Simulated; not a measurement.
# Timings for Ni6AlSi8: LDA, r²SCAN and more

The system is a supercell of composition Ni6AlSi8. A run at the r²SCAN level (15 atoms, 4×4×4 k mesh) finished in 5.5 s, on one NVIDIA H100 GPU and 2 threads of an AMD EPYC 7R13 (Zen 3). Every run below took under ten seconds.

Cell: 15 atoms, edges of 6.549, 7.599 and 6.160 Å, angles of 55.7°, 73.4° and 51°, 13.03 Å³ per atom. Single points with forces, computed with an electronic-structure code. Settings: a 4×4×4 k mesh; no spin polarisation. Each one ran with one NVIDIA H100 GPU and 2 threads of an AMD EPYC 7R13 (Zen 3).

| Method | Basis | Gap (eV) | Largest force (eV/Å) | Wall time |
| --- | --- | --- | --- | --- |
| LDA | PAW (an earlier set), 420 eV | none | 0.313 | 2.3 s |
| PBEsol | PAW (an earlier set), 420 eV | none | 0.166 | 2.8 s |
| r²SCAN | PAW (an earlier set), 500 eV | none | 0.207 | 5.5 s |

No ratio to LDA is drawn for r²SCAN, since the runs differ in settings.

Times are wall-clock times, each measured once on a shared host, where other jobs can slow it. Other jobs may have used the GPU too. The program was a development build of December 2026, and later builds may differ in speed. Results belong to these settings; their convergence is not shown here.
